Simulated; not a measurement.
# How long does CCSD(T) take for AlBSiH5O?

AlBSiH5O has 9 atoms, and is taken here with a charge of +1 and with spin multiplicity 1. A run at the CCSD(T)/def2-TZVPP level (216 basis functions) finished in 64 s, on 2 threads of an Arm Neoverse V2.

Neighbour distances include: Al–Si 2.47 Å, Al–B 2.18 Å, B–O 1.33 Å, Si–H 1.48 Å. Single points, run with an electronic-structure code. Settings: def2-TZVPP (216 functions). Each one ran with 2 threads of an Arm Neoverse V2.
- PBE-D4: 2.4 s; energy −634.39729 hartree
- r²SCAN-D4: 4.9 s; energy −634.69134 hartree
- B3LYP-D4: 3.1 s; energy −634.86909 hartree
- PBE0-D4: 3.3 s; energy −634.45439 hartree, HOMO–LUMO gap 4.52 eV
- ωB97M-V: 9.0 s; energy −634.72140 hartree
- CCSD(T) (12 frozen orbitals): 64 s; energy −633.72046 hartree, correlation energy −0.57378 hartree

On like hardware and at like settings, r²SCAN-D4 took about 2.1 times as long as PBE-D4, ωB97M-V about 3.8 times and CCSD(T) about 27 times.

The CCSD(T) run was launched with `dft run in.yaml --threads 2 --pin off --events-out ev --progress --plain --max-ram 4352MiB`.

Times are wall-clock times, each measured once on a shared host, where other jobs can slow it. The times of the program are those of a development build of December 2026. Unless noted, its times include a search for a lower state from other starts. Results belong to these settings; their convergence is not shown here.
